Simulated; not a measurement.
# SiN2F at 3 levels of theory: results, times and hardware

SiN2F (SMILES N#[N+][Si]F) has 4 atoms, and is taken here with a charge of +1 and with spin multiplicity 3, which need not be its ground state. A run at the CCSD(T)/def2-TZVPP level (135 basis functions) finished in 21 s, on 2 threads of an Intel Xeon Platinum 8259CL (Cascade Lake).

Neighbour distances: Si–F 1.55 Å, Si–N 1.74 Å, N–N 1.11 Å. Single points, run with an electronic-structure code. Settings: unrestricted. Each one ran with 2 threads of an Intel Xeon Platinum 8259CL (Cascade Lake).
- PBE0 (def2-TZVPD, 157 functions; also forces): 4.5 s; energy −498.23252 hartree
- CCSD(T) (def2-TZVPP, 135 functions; 8 frozen orbitals): 21 s; energy −497.77177 hartree, correlation energy −0.70987 hartree

No cost ratio is given, since the runs differ in settings.

Another geometry was used too. Neighbour distances: Si–F 1.56 Å, Si–N 1.69 Å, N–N 1.14 Å. Single point, computed with an electronic-structure code. Settings: def2-SVP (60 functions); unrestricted; no search from other starts. r²SCAN-D4 took 1.3 s on 2 threads of an Intel Xeon Platinum 8259CL (Cascade Lake). Result: energy −498.08207 hartree.

The CCSD(T)/def2-TZVPP run was launched with `dft run input.yaml --threads 2 --pin off --max-ram 4350MiB --events-out events.jsonl --progress --plain --runs-dir runs`.

Each time is the wall time of a single run on a shared host, where other jobs can slow it. The times of the program are those of a development build of December 2026. Unless noted, its times include a search for a lower state from other starts. Results belong to these settings; their convergence is not shown here.
